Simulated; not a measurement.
# What r²SCAN and CCSD(T) cost for B3N3H6SO

B3N3H6SO (SMILES OB1NBNBN1S) has 14 atoms, and is taken here as neutral and with spin multiplicity 1. A run at the CCSD(T)/def2-SVP level (146 basis functions) needed 59 s, on 2 threads of an Arm Neoverse V2.

Neighbour distances include: N–S 1.73 Å, B–O 1.36 Å, B–N 1.42 to 1.46 Å, S–H 1.36 Å. Single points, run with an electronic-structure code. Each run used 2 threads of an Arm Neoverse V2.

| Method | Basis | Energy (hartree) | Correlation energy (hartree) | Wall time | Notes |
| --- | --- | --- | --- | --- | --- |
| MP2 | def2-TZVPP (343 functions) | −715.03711 | −1.30961 | 17 s | 12 frozen orbitals |
| CCSD(T) | def2-SVP (146 functions) | −714.36435 | −1.13738 | 59 s | 12 frozen orbitals |

No cost ratio is given, since the runs differ in settings.

Another geometry was used too. Neighbour distances include: N–S 1.73 Å, B–O 1.35 Å, B–N 1.41 to 1.45 Å, S–H 1.35 Å. Single point, run with an electronic-structure code. Settings: def2-SVP (146 functions); no search from other starts. r²SCAN-D4 took 3.9 s on 2 threads of an Arm Neoverse V2. Result: energy −715.55863 hartree, HOMO–LUMO gap 5.73 eV.

The CCSD(T)/def2-SVP run was launched with `dft run input.yaml --threads 2 --pin off --max-ram 5220MiB --events-out events.jsonl --progress --plain --runs-dir runs`.

Times are wall-clock times, each measured once on a shared host, where other jobs can slow it. The program was a development build of December 2026, and later builds may differ in speed. Unless noted, its times include a search for a lower state from other starts. The results hold for the settings shown, and need not be converged.
